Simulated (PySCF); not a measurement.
# C6H13BO2 at 2 levels of theory: results, times and hardware

C6H13BO2 (SMILES CCC=CB(OC)OC) has 22 atoms, and is taken here as neutral and with spin multiplicity 1. An NMR calculation at the B3LYP/pcSseg-1 level (218 basis functions) needed 64 s in PySCF, on 1 thread of an Arm Neoverse N1.

Neighbour distances include: C–O 1.40 Å, B–O 1.36 to 1.37 Å, C–C 1.34 to 1.53 Å, B–C 1.56 Å. NMR calculations, run with PySCF 2.14.0 (with in-house routines). Settings: pcSseg-1 (218 functions); density fitting. Each one ran with 1 thread of an Arm Neoverse N1.
- B3LYP: 64 s; mean C shielding 104.1 ppm, mean H shielding 28.18 ppm, HOMO–LUMO gap 6.32 eV
- PBE0 (also field gradients and fields on a grid): 85 s; mean C shielding 109.9 ppm, mean H shielding 28.06 ppm, HOMO–LUMO gap 6.75 eV

No cost ratio is given, since the runs differ in settings.

Each time is the wall time of a single run on a shared host, where other jobs can slow it. The results hold for the settings shown, and need not be converged.
